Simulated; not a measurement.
# What LDA and CCSD(T) cost for ScSi2H7O3

ScSi2H7O3 (SMILES [OH][Sc]([O][SiH3])[O][SiH3]) has 13 atoms, and is taken here as neutral and with spin multiplicity 1. A run at the CCSD(T)/def2-SVP level (144 basis functions) took 25 s, on 8 threads of an Intel Xeon at 2.5 GHz. Every run below took under a minute.

Neighbour distances: Sc–O 1.86 to 1.89 Å, Si–O 1.63 Å, Si–H 1.49 Å, O–H 0.95 Å. Single points, run with an electronic-structure code. Each run used 8 threads of an Intel Xeon at 2.5 GHz.

| Method | Basis | Energy (hartree) | Correlation energy (hartree) | HOMO–LUMO gap (eV) | Dipole (D) | Wall time | Notes |
| --- | --- | --- | --- | --- | --- | --- | --- |
| LDA | def2-TZVPP (339 functions) | −1564.05928 | – | 3.91 | – | 15 s |  |
| BLYP-D4 | def2-TZVPP (339 functions) | −1569.97432 | – | 3.89 | – | 19 s |  |
| B97M-V | def2-TZVPP (339 functions) | −1569.56629 | – | 4.55 | – | 37 s |  |
| r²SCAN-D4 | def2-TZVPP (339 functions) | −1569.78524 | – | 4.68 | 1.90 | 26 s | also forces |
| HSE06-D4 | def2-TZVPP (339 functions) | −1569.26658 | – | 5.60 | – | 33 s |  |
| PBE0-D4 | def2-TZVPP (339 functions) | −1569.29939 | – | 6.37 | – | 28 s |  |
| r²SCAN0-D4 | def2-TZVPP (339 functions) | −1569.72593 | – | 6.84 | – | 37 s |  |
| PBE-QIDH | def2-TZVPP (339 functions) | −1568.99178 | – | – | – | 16 s | 18 frozen orbitals |
| MP2 | def2-TZVPP (339 functions) | −1567.99465 | −1.26283 | – | – | 13 s | 18 frozen orbitals |
| RPA@PBE | def2-TZVPP (339 functions) | −1568.66555 | −2.05633 | – | – | 16 s | 18 frozen orbitals |
| CCSD(T) | def2-SVP (144 functions) | −1567.19124 | −1.05935 | – | – | 25 s | 18 frozen orbitals |

With matching settings and hardware, MP2/def2-TZVPP took about 0.81 times as long as PBE-QIDH/def2-TZVPP, and RPA@PBE/def2-TZVPP about as long. A ratio under one can come from fewer iterations or a quieter host. No ratio to PBE-QIDH/def2-TZVPP is drawn for CCSD(T)/def2-SVP, since the runs differ in settings.

The CCSD(T)/def2-SVP run was launched with `dft run in.yaml --threads 8 --pin off --events-out ev --progress --plain --max-ram 20889MiB`.

Each time is the wall time of a single run on a host shared with other jobs, which makes it rough. The program was a development build of December 2026, and later builds may differ in speed. Unless noted, its times include a search for a lower state from other starts. The results hold for the settings shown, and need not be converged.
